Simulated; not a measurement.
# How long does r²SCAN take for SrSnSe2?

The system is a crystal of composition SrSnSe2. A run at the r²SCAN level (4 atoms, 8×8×8 k mesh) needed 12 s, on 4 threads of an Intel Xeon Platinum 8559C (Emerald Rapids).

Cell: 4 atoms, space group C2/m, edges of 7.558, 7.558 and 7.587 Å, angles of 33.1°, 33.1° and 31.9°, 28.10 Å³ per atom. Single points with forces, stress, bands on a path and fields on a grid, run with an electronic-structure code. Settings: an 8×8×8 k mesh; no spin polarisation. Hardware for each run: 4 threads of an Intel Xeon Platinum 8559C (Emerald Rapids).

| Method | Basis | Gap (eV) | Pressure (GPa) | Largest force (eV/Å) | Wall time |
| --- | --- | --- | --- | --- | --- |
| PBE | PAW, 420 eV | 1.01 | 3.3 | 0.029 | 5.7 s |
| r²SCAN | PAW, 500 eV | 1.29 | 2.6 | 0.001 | 12 s |

No ratio is drawn from the two times, since the runs differ in settings.

The r²SCAN run was launched with `dft run input.yaml --threads 4 --pin off --max-ram 3686MiB --backend cpu --events-out ev --progress --plain --runs-dir out`.

Times are wall-clock times, each measured once on a host shared with other jobs, which makes it rough. The times of the program are those of a development build of December 2026. Gaps are read on the k mesh, which can miss the band edges. The results hold for the settings shown, and need not be converged.
